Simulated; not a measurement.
# What HF and r²SCAN cost for C5H5BN2

C5H5BN2 (SMILES Bc1nc(C#C)c[nH]1) has 13 atoms, and is taken here as neutral and with spin multiplicity 1. A run at the r²SCAN-D4/def2-SVP level (137 basis functions) needed 2.1 s, on 2 threads of an Intel Xeon 6975P-C (Granite Rapids). Every run below took under ten seconds.

Neighbour distances include: C–N 1.32 to 1.38 Å, C–C 1.20 to 1.41 Å, B–C 1.52 Å, N–H 1.01 Å. Single points, computed with an electronic-structure code. Each one ran with 2 threads of an Intel Xeon 6975P-C (Granite Rapids).

| Method | Basis | Energy (hartree) | HOMO–LUMO gap (eV) | Wall time | Notes |
| --- | --- | --- | --- | --- | --- |
| r²SCAN-D4 | def2-SVP (137 functions) | −327.37382 | 3.38 | 2.1 s | no search from other starts |
| HF | STO-3G (45 functions) | −321.67362 | – | 0.30 s |  |

No cost ratio is given, since the runs differ in settings.

The r²SCAN-D4/def2-SVP run was launched with `dft run input.yaml --threads 2 --pin off --max-ram 5220MiB --events-out events.jsonl --progress --plain --runs-dir runs`.

Times are wall-clock times, each measured once on a host shared with other jobs, which makes it rough. The times of the program are those of a development build of December 2026. Unless noted, its times include a search for a lower state from other starts. The results hold for the settings shown, and need not be converged.
